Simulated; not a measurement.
# PF5 at 2 levels of theory: results, times and hardware

PF5 (SMILES FF.FP(F)F) has 6 atoms, and is taken here as neutral and with spin multiplicity 1. A run at the r²SCAN-D4/def2-SVP level (88 basis functions) needed 5.1 s, on 1 thread of an AMD EPYC (Zen 3). Every run below took under ten seconds.

Neighbour distances: P–F 1.60 Å, F–F 1.40 Å. No bond of normal length joins PF3 and F2, which come within 2.85 Å. Single points, computed with an electronic-structure code. Hardware for each run: 1 thread of an AMD EPYC (Zen 3).
- r²SCAN-D4 (def2-SVP, 88 functions; no search from other starts): 5.1 s; energy −839.73246 hartree
- HF (STO-3G, 34 functions): 1.1 s; energy −826.99609 hartree

No ratio is drawn from the two times, since the runs differ in settings.

The r²SCAN-D4/def2-SVP run was launched with `dft run input.yaml --threads 1 --pin off --max-ram 2610MiB --events-out events.jsonl --progress --plain --runs-dir runs`.

Each time is the wall time of a single run on a host shared with other jobs, which makes it rough. The program was a development build of December 2026, and later builds may differ in speed. Unless noted, its times include a search for a lower state from other starts. Results belong to these settings; their convergence is not shown here.
